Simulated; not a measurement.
# The cost of calculations on ReCl6

The system is a crystal of composition ReCl6. A relaxation of cell and atoms at the r²SCAN level (7 atoms, 9×9×9 k mesh) took 4.6 min, on 4 threads of an Arm Neoverse V2. Every run below took under five minutes.

Starting cell: 7 atoms, space group R-3, edges of 6.574 Å, angles of 55.3°, 25.53 Å³ per atom. Relaxations of cell and atoms, computed with an electronic-structure code. Further output: populations. Settings: spin-polarised.

| Method | Basis | k mesh | Relaxed volume (Å³/atom) | Gap (eV) | Net moment (μB) | Wall time | Hardware |
| --- | --- | --- | --- | --- | --- | --- | --- |
| PBE-D3(BJ) | PAW, 420 eV | 6×6×6 | 24.62 | none | 1.00 | 2.5 min | 1 thread, Arm Neoverse V1 |
| r²SCAN | PAW, 500 eV | 9×9×9 | 25.51 | none | 1.00 | 4.6 min | 4 threads, Arm Neoverse V2 |

No ratio is drawn from the two times, since the runs differ in hardware and settings.

The r²SCAN run was launched with `dft run input.yaml --threads 4 --pin off --max-ram 8192MiB --backend cpu --events-out ev --progress --plain --runs-dir out`.

Times are wall-clock times, each measured once on a host shared with other jobs, which makes it rough. The times of the program are those of a development build of December 2026. With spin, its times can include a search for a lower state. Some runs may not have reached the lowest state. Results belong to these settings; their convergence is not shown here.
